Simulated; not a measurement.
# How long does CCSD(T) take for AlSiH3SO?

AlSiH3SO has 7 atoms, and is taken here as neutral and with spin multiplicity 1. A run at the CCSD(T)/def2-TZVPP level (199 basis functions) finished in 53 s, on 2 threads of an Arm Neoverse V2. Every run below took under a minute.

Neighbour distances include: Si–S 2.69 Å, Al–Si 2.36 Å, Si–O 1.67 Å, Al–O 1.78 Å. Single points, run with an electronic-structure code. Settings: def2-TZVPP (199 functions). Each one ran with 2 threads of an Arm Neoverse V2.
- PBE-D4: 2.5 s; energy −1006.68191 hartree
- r²SCAN-D4: 5.5 s; energy −1007.08854 hartree
- B3LYP-D4: 3.1 s; energy −1007.27916 hartree
- PBE0-D4: 3.4 s; energy −1006.75308 hartree, HOMO–LUMO gap 3.77 eV
- ωB97M-V: 11 s; energy −1007.12494 hartree
- CCSD(T) (16 frozen orbitals): 53 s; energy −1005.71857 hartree, correlation energy −0.67739 hartree

On like hardware and at like settings, r²SCAN-D4 took about 2.2 times as long as PBE-D4, ωB97M-V about 4.5 times and CCSD(T) about 21 times.

The CCSD(T) run was launched with `dft run in.yaml --threads 2 --pin off --events-out ev --progress --plain --max-ram 4352MiB`.

Times are wall-clock times, each measured once on a host shared with other jobs, which makes it rough. The program was a development build of December 2026, and later builds may differ in speed. Unless noted, its times include a search for a lower state from other starts. Results belong to these settings; their convergence is not shown here.
